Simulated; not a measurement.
# The cost of calculations on In32Sb21As11

The system is a periodic cell of composition In32Sb21As11. A run at the HSE06+SOC level (64 atoms, 1×1×1 k mesh) finished in 17 min, on one NVIDIA GB300 GPU and 8 threads of an Arm Neoverse V2.

Cell: 64 atoms, space group P1, edges of 12.738 Å, angles of 90°, 32.29 Å³ per atom. Single points with forces, populations and analysis of states, computed with an electronic-structure code. Settings: a 1×1×1 k mesh. Hardware for each run: one NVIDIA GB300 GPU and 8 threads of an Arm Neoverse V2.

| Method | Basis | Gap (eV) | Largest force (eV/Å) | Wall time | Notes |
| --- | --- | --- | --- | --- | --- |
| PBE | PAW, 420 eV | none | 0.144 | 4.9 s | no spin polarisation |
| r²SCAN | PAW, 500 eV | none | 0.160 | 8.7 s | no spin polarisation |
| HSE06+SOC | PAW, 420 eV | – | 0.189 | 17 min | noncollinear spin |

No ratio to PBE is drawn for r²SCAN or HSE06+SOC, since the runs differ in settings. At one k point in this cell, the results of HSE06+SOC may be off.

The HSE06+SOC run was launched with `dft run in.yaml --threads 8 --pin off --max-ram 118750MiB --runs-dir r --events-out ev --progress --plain --backend cuda --devices 0,`.

Times are wall-clock times, each measured once on a shared host, where other jobs can slow it. Other jobs may have used the GPU too. The program was a development build of December 2026, and later builds may differ in speed. With spin, its times can include a search for a lower state. The 1×1×1 mesh is coarse, and a denser one would cost more. The results hold for the settings shown, and need not be converged.
